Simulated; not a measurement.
# The cost of calculations on CH8Si3

CH8Si3 (SMILES [SiH2]=C[SiH2][SiH3]) has 12 atoms, and is taken here as neutral and with spin multiplicity 1. A run at the r²SCAN-D4/def2-SVP level (108 basis functions) needed 2.2 s, on 2 threads of an Arm Neoverse V2. Every run below took under ten seconds.

Neighbour distances: Si–Si 2.30 Å, Si–C 1.76 to 1.87 Å, Si–H 1.46 to 1.48 Å, C–H 1.09 Å. Single points, computed with an electronic-structure code. Each run used 2 threads of an Arm Neoverse V2.

| Method | Basis | Energy (hartree) | Wall time | Notes |
| --- | --- | --- | --- | --- |
| r²SCAN-D4 | def2-SVP (108 functions) | −910.91911 | 2.2 s | no search from other starts |
| HF | STO-3G (40 functions) | −898.78425 | 0.18 s |  |

No ratio is drawn from the two times, since the runs differ in settings.

The r²SCAN-D4/def2-SVP run was launched with `dft run input.yaml --threads 2 --pin off --max-ram 4350MiB --events-out events.jsonl --progress --plain --runs-dir runs`.

Each time is the wall time of a single run on a host shared with other jobs, which makes it rough. The program was a development build of December 2026, and later builds may differ in speed. Unless noted, its times include a search for a lower state from other starts. The results hold for the settings shown, and need not be converged.
